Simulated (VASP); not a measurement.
# ZrPd3Ge2 at 2 levels of theory: results, times and hardware

The system is a crystal of composition ZrPd3Ge2. A run at the r²SCAN level (6 atoms, 10×10×4 k mesh) finished in 12 min in VASP, with 1 MPI rank on an AMD EPYC (Zen 5).

Cell: 6 atoms, space group P4/mmm, edges of 3.172, 3.172 and 9.977 Å, angles of 90°, 16.73 Å³ per atom. Single points with forces and stress, run with VASP 6.6.1. Settings: a 10×10×4 k mesh; no spin polarisation. Each run used 1 MPI rank on an AMD EPYC (Zen 5).

| Method | Basis | Gap (eV) | Pressure (GPa) | Largest force (eV/Å) | Wall time | Notes |
| --- | --- | --- | --- | --- | --- | --- |
| PBE | PAW (Ge_d, Pd, Zr_sv), 520 eV | none | 0.0 | 0.024 | 10 min |  |
| r²SCAN | PAW (Ge_d, Pd, Zr_sv), 550 eV | none | −3.0 | 0.052 | 12 min | also fields on a grid |

No ratio is drawn from the two times, since the runs differ in settings. The time of r²SCAN includes a first step with PBE, which took 3.0 min.

Each step of the r²SCAN run was launched with `mpirun -np 1 vasp_std > vasp.out`.

Each time is the wall time of a single run on a host shared with other jobs, which makes it rough. Results belong to these settings; their convergence is not shown here.
